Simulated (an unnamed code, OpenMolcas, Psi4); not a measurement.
# CH3BClFO at 14 levels of theory: results, times and hardware

CH3BClFO has 8 atoms, and is taken here with a charge of +1 and with spin multiplicity 2. A run at the CCSD(T)/def2-SVP level (89 basis functions) finished in 2.4 min in the unnamed code, on 1 thread of an Arm Neoverse V2.

Neighbour distances include: B–Cl 1.73 Å, C–F 1.40 Å, C–O 1.38 Å, B–C 1.59 Å. Single points, computed with the unnamed code. Settings: def2-SVP (89 functions); unrestricted. Hardware for each run: 1 thread of an Arm Neoverse V2.

| Method | Energy (hartree) | Correlation energy (hartree) | Wall time | Notes |
| --- | --- | --- | --- | --- |
| BLYP | −699.28560 | – | 12 s |  |
| PBE | −698.88856 | – | 12 s |  |
| r²SCAN | −699.18172 | – | 29 s |  |
| HF | −697.38778 | – | 9.6 s |  |
| B3LYP | −699.34055 | – | 20 s |  |
| PBE0 | −698.91491 | – | 21 s |  |
| ωB97M-V | −699.21088 | – | 3.3 min |  |
| B2PLYP | −698.95638 | – | 25 s | 9 frozen orbitals |
| MP2 | −698.08502 | −0.69725 | 9.0 s | 9 frozen orbitals |
| RPA@PBE | −698.47548 | −1.16262 | 25 s | 9 frozen orbitals |
| CCSD(T) | −698.15815 | −0.77037 | 2.4 min | 9 frozen orbitals |

No ratio to PBE is drawn for the higher levels, because of different settings or searches for a lower state. MP2 gives 91 % of the correlation energy of CCSD(T). The T1 diagnostic reaches 0.057, so coupled cluster is less dependable here than usual.

The geometry is the same as above. Single points, run with Psi4 1.11. Settings: def2-SVP (89 functions); unrestricted.

| Method | Energy (hartree) | Correlation energy (hartree) | Notes |
| --- | --- | --- | --- |
| PBE | −698.88856 | – |  |
| r²SCAN | −699.18166 | – | also forces |
| HF | −697.38778 | – |  |
| BHLYP | −699.19421 | – |  |
| B2PLYP | −698.95637 | – | 9 frozen orbitals; density fitting for correlation |
| MP2 | −698.08502 | −0.69725 | 9 frozen orbitals |
| MP3 | −698.11604 | −0.72827 | 9 frozen orbitals |
| CCSD | −698.13678 | −0.74900 | 9 frozen orbitals |

No ratio to PBE is drawn for the higher levels, because of different hardware or settings or possibly different loads on the hosts. MP2 gives 93 % of the correlation energy of CCSD. The T1 diagnostic reaches 0.081, so coupled cluster is less dependable here than usual.

The geometry is the same as above. Single points, computed with OpenMolcas 26.06. Settings: def2-SVP (89 functions); unrestricted. Each run used 1 thread of an Intel Xeon Platinum 8259CL (Cascade Lake).

| Method | Energy (hartree) |
| --- | --- |
| PBE | −698.88855 |
| r²SCAN | −699.18172 |
| HF | −697.38778 |
| B3LYP | −699.34055 |

The CCSD(T) run was launched with `dft run input.yaml --threads 1 --pin off --max-ram 3480MiB --events-out events.jsonl --progress --plain --runs-dir runs`.

Each time is the wall time of a single run on a shared host, where other jobs can slow it. The unnamed code was a development build of December 2026, and later builds may differ in speed. Unless noted, its times include a search for a lower state from other starts. Results belong to these settings; their convergence is not shown here.
